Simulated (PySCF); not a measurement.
# The cost of calculations on CH3AlClFO

CH3AlClFO (SMILES C[O][Al]([F])[Cl]) has 8 atoms, and is taken here as neutral and with spin multiplicity 1. A run at the PBE0/def2-SVP level (93 basis functions) needed 59 s in PySCF, on 1 thread of an Intel Xeon at 2.5 GHz (Skylake/Cascade Lake). Every run below took under five minutes.

Neighbour distances include: Al–Cl 2.08 Å, Al–F 1.63 Å, Al–O 1.66 Å, C–O 1.40 Å. Single points with forces, computed with PySCF 2.14.0. Each one ran with 1 thread of an Intel Xeon at 2.5 GHz (Skylake/Cascade Lake).
- BLYP (def2-SVPD, 141 functions): 2.0 min; energy −917.38888 hartree, HOMO–LUMO gap 5.26 eV, dipole 2.09 D
- HF (def2-SVP, 93 functions): 12 s; energy −915.14219 hartree, HOMO–LUMO gap 14.82 eV, dipole 2.30 D
- B3LYP (6-31G*, 89 functions; Cartesian functions): 64 s; energy −917.79098 hartree, HOMO–LUMO gap 7.17 eV, dipole 2.08 D
- PBE0 (def2-SVP, 93 functions): 59 s; energy −916.91561 hartree, HOMO–LUMO gap 7.87 eV, dipole 2.11 D

On like hardware and at like settings, PBE0/def2-SVP took about 5.1 times as long as HF/def2-SVP. No ratio to HF/def2-SVP is drawn for B3LYP/6-31G*, since the runs differ in settings.

The PBE0/def2-SVP run was launched with `OMP_NUM_THREADS=1 python job.py`.

Times are wall-clock times, each measured once on a host shared with other jobs, which makes it rough. The results hold for the settings shown, and need not be converged.
